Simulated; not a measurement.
# Timings for CH8O3Si2: PBE, CCSD(T) and more

CH8O3Si2 (SMILES O[SiH2]C[SiH](O)O) has 14 atoms, and is taken here as neutral and with spin multiplicity 1. A run at the CCSD(T)/def2-TZVPP level (320 basis functions) took 8.0 s, on one NVIDIA H100 GPU and 2 threads of an AMD EPYC 7R13 (Zen 3). Every run below took under ten seconds.

Neighbour distances include: Si–O 1.64 to 1.67 Å, Si–C 1.85 to 1.87 Å, Si–H 1.48 to 1.49 Å, O–H 0.96 to 0.97 Å. Single points, run with an electronic-structure code. Hardware for each run: one NVIDIA H100 GPU and 2 threads of an AMD EPYC 7R13 (Zen 3).

| Method | Basis | Energy (hartree) | Correlation energy (hartree) | HOMO–LUMO gap (eV) | Dipole (D) | Wall time | Notes |
| --- | --- | --- | --- | --- | --- | --- | --- |
| PBE-D4 | def2-TZVPP (320 functions) | −847.29519 | – | 6.19 | 1.60 | 2.5 s | also forces |
| r²SCAN-D4 | def2-TZVPP (320 functions) | −847.70831 | – | 7.06 | 1.63 | 2.9 s | also forces |
| B3LYP-D4 | def2-TZVPP (320 functions) | −847.95699 | – | 7.95 | 1.66 | 3.2 s | also forces |
| PBE0-D4 | def2-TZVPP (320 functions) | −847.36303 | – | 8.44 | – | 2.1 s |  |
| ωB97X-V | def2-TZVPP (320 functions) | −847.71292 | – | 12.78 | – | 3.6 s |  |
| B2PLYP | def2-TZVPP (320 functions) | −847.46955 | – | – | – | 3.9 s | 14 frozen orbitals |
| MP2 | def2-QZVPP (608 functions) | −846.57072 | −1.23453 | – | – | 4.8 s | 14 frozen orbitals |
| CCSD(T) | def2-TZVPP (320 functions) | −846.53336 | −1.22880 | – | – | 8.0 s | 14 frozen orbitals |

No ratio to PBE-D4/def2-TZVPP is drawn for the higher levels, because of different settings or a GPU on a shared host.

The CCSD(T)/def2-TZVPP run was launched with `dft run in.yaml --threads 2 --pin off --events-out ev --progress --plain --max-ram 22528MiB --backend cuda --devices 0, --max-vram 18GiB`.

Each time is the wall time of a single run on a shared host, where other jobs can slow it. Other jobs may have used the GPU too. The program was a development build of December 2026, and later builds may differ in speed. Unless noted, its times include a search for a lower state from other starts. Results belong to these settings; their convergence is not shown here.
